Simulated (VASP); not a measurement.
# How long does HSE06 take for Zn6Al2N2O6?

The system is an interface cell of composition Zn6Al2N2O6. A run at the HSE06 level (16 atoms, 3×4×1 k mesh) needed 18 min in VASP, on one NVIDIA H100 GPU and 4 MPI ranks on an AMD EPYC 7R13 (Zen 3).

Cell: 16 atoms, edges of 4.984, 3.114 and 11.409 Å, angles of 90°. Single points with forces and stress, computed with VASP 6.6.1. Settings: plane waves to 520 eV with PAW (Al, N, O, Zn); no spin polarisation.
- PBEsol (4×6×2 mesh): 6.5 min with 1 MPI rank on an AMD EPYC (Zen 5); gap 1.36 eV, largest force 0.055 eV/Å
- HSE06 (3×4×1 mesh; PRECFOCK = Fast; also fields on a grid): 18 min on one NVIDIA H100 GPU and 4 MPI ranks on an AMD EPYC 7R13 (Zen 3); gap 2.83 eV, largest force 0.290 eV/Å

No cost ratio is given, since the runs differ in hardware and settings. The time of HSE06 includes a first step with PBE, which took 47 s. A busy host probably lengthened the run of HSE06.

Each step of the HSE06 run was launched with `mpirun -np 4 vasp_std > vasp.out`.

Times are wall-clock times, each measured once on a shared host, where other jobs can slow it. Other jobs may have used the GPU too. Gaps lie between the cell's highest filled and lowest empty level on the k mesh. The results hold for the settings shown, and need not be converged.
